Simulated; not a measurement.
# AlAsH2: results and run times by method

AlAsH2 has 4 atoms, and is taken here as neutral and with spin multiplicity 5, which need not be its ground state. A run at the CCSDTQ/cc-pVDZ level (55 basis functions) took 77 s, on one NVIDIA H100 GPU and 2 threads of an AMD EPYC 7R13 (Zen 3). Every run below took under five minutes.

Neighbour distances: Al–As 2.47 Å, As–H 1.52 Å. Single points, computed with an electronic-structure code.

| Method | Basis | Energy (hartree) | Correlation energy (hartree) | Wall time | Hardware | Notes |
| --- | --- | --- | --- | --- | --- | --- |
| BLYP | cc-pVDZ (55 functions) | −2479.28109 | – | 2.9 s | 1 thread, AMD EPYC 7R13 (Zen 3) | unrestricted |
| PBE | cc-pVDZ (55 functions) | −2478.77221 | – | 2.4 s | 1 thread, AMD EPYC 7R13 (Zen 3) | unrestricted |
| r²SCAN | cc-pVDZ (55 functions) | −2479.21973 | – | 3.0 s | 1 thread, AMD EPYC 7R13 (Zen 3) | unrestricted |
| HF | cc-pVDZ (55 functions) | −2477.08586 | – | 1.0 s | 1 thread, AMD EPYC 7R13 (Zen 3) | unrestricted |
| B3LYP | cc-pVDZ (55 functions) | −2479.30250 | – | 2.1 s | 1 thread, AMD EPYC 7R13 (Zen 3) | unrestricted |
| PBE0 | cc-pVDZ (55 functions) | −2478.86619 | – | 2.1 s | 1 thread, AMD EPYC 7R13 (Zen 3) | unrestricted |
| ωB97M-V | cc-pVDZ (55 functions) | −2479.08297 | – | 8.5 s | 1 thread, AMD EPYC 7R13 (Zen 3) | unrestricted |
| B2PLYP | cc-pVDZ (55 functions) | −2478.69637 | – | 2.2 s | 1 thread, AMD EPYC 7R13 (Zen 3) | 19 frozen orbitals; unrestricted |
| RPA@PBE | cc-pVDZ (55 functions) | −2477.32483 | −0.26922 | 3.7 s | 1 thread, AMD EPYC 7R13 (Zen 3) | 19 frozen orbitals; unrestricted |
| CCSD(T) | cc-pVDZ (55 functions) | −2477.23721 | −0.15135 | 4.2 s | 1 thread, AMD EPYC 7R13 (Zen 3) | 19 frozen orbitals; unrestricted |
| CCSD(T) | cc-pVTZ (105 functions) | −2477.35578 | −0.18759 | 18 s | 1 × NVIDIA H100 + 2 threads, AMD EPYC 7R13 (Zen 3) | 19 frozen orbitals; unrestricted; also forces |
| CCSDT(Q) | cc-pVDZ (55 functions) | −2477.23841 | −0.15254 | 19 s | 1 thread, AMD EPYC 7R13 (Zen 3) | 19 frozen orbitals; unrestricted |
| CCSDTQ | cc-pVDZ (55 functions) | −2477.23830 | −0.15611 | 77 s | 1 × NVIDIA H100 + 2 threads, AMD EPYC 7R13 (Zen 3) | 19 frozen orbitals; restricted open-shell |

No ratio to PBE/cc-pVDZ is drawn for the higher levels, because of different hardware or settings or searches for a lower state. CCSDT(Q)/cc-pVDZ lies 1.20 millihartree below CCSD(T)/cc-pVDZ.

The CCSDTQ/cc-pVDZ run was launched with `dft run in.yaml --threads 2 --pin off --events-out ev --progress --plain --max-ram 16896MiB --backend cuda --devices 0, --max-vram 18GiB`.

Each time is the wall time of a single run on a shared host, where other jobs can slow it. Other jobs may have used the GPU too. The times of the program are those of a development build of December 2026. Unless noted, its times include a search for a lower state from other starts. Results belong to these settings; their convergence is not shown here.
